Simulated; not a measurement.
# C2H7BSi at 2 levels of theory: results, times and hardware

C2H7BSi (SMILES CC[B][SiH2+]) has 11 atoms, and is taken here with a charge of +1 and with spin multiplicity 2. A run at the r²SCAN-D4/def2-SVP level (95 basis functions) needed 3.3 s, on 2 threads of an Arm Neoverse V1.

Neighbour distances include: B–Si 1.88 Å, C–C 1.55 Å, B–C 1.50 Å, Si–H 1.46 Å. Single points, run with an electronic-structure code. Settings: unrestricted. Each run used 2 threads of an Arm Neoverse V1.

| Method | Basis | Energy (hartree) | Wall time | Notes |
| --- | --- | --- | --- | --- |
| r²SCAN-D4 | def2-SVP (95 functions) | −394.13477 | 3.3 s | no search from other starts |
| HF | STO-3G (31 functions) | −388.59317 | 0.16 s |  |

No ratio is drawn from the two times, since the runs differ in settings.

The r²SCAN-D4/def2-SVP run was launched with `dft run input.yaml --threads 2 --pin off --max-ram 4350MiB --events-out events.jsonl --progress --plain --runs-dir runs`.

Each time is the wall time of a single run on a host shared with other jobs, which makes it rough. The program was a development build of December 2026, and later builds may differ in speed. Unless noted, its times include a search for a lower state from other starts. The results hold for the settings shown, and need not be converged.
